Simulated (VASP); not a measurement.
# What PBE and r²SCAN cost for FeNi3

The system is a crystal of composition FeNi3. A relaxation of cell and atoms at the r²SCAN level (4 atoms, 14×14×14 k mesh) took 48 min in VASP, with 1 MPI rank on an Intel Xeon.

Starting cell: 4 atoms, space group Pm-3m, edges of 3.544 Å, angles of 90°, 11.13 Å³ per atom. Relaxations of cell and atoms, computed with VASP 6.6.1. Further output: populations. Settings: a 14×14×14 k mesh; spin-polarised.

| Method | Basis | Relaxed volume (Å³/atom) | Gap (eV) | Net moment (μB) | Wall time | Hardware |
| --- | --- | --- | --- | --- | --- | --- |
| PBE-D3(BJ) | PAW (Fe, Ni), 600 eV | 10.76 | none | 4.76 | 7.4 min | 1 MPI rank, Intel Xeon (Emerald Rapids) |
| r²SCAN | PAW (Fe, Ni), 660 eV | 10.85 | none | 5.25 | 48 min | 1 MPI rank, Intel Xeon |

No cost ratio is given, since the runs differ in hardware and settings. The time of r²SCAN includes a first relaxation with PBE, which took 9.0 min.

Each step of the r²SCAN run was launched with `mpirun -np 1 vasp_std > vasp.out`.

Each time is the wall time of a single run on a shared host, where other jobs can slow it. Results belong to these settings; their convergence is not shown here.
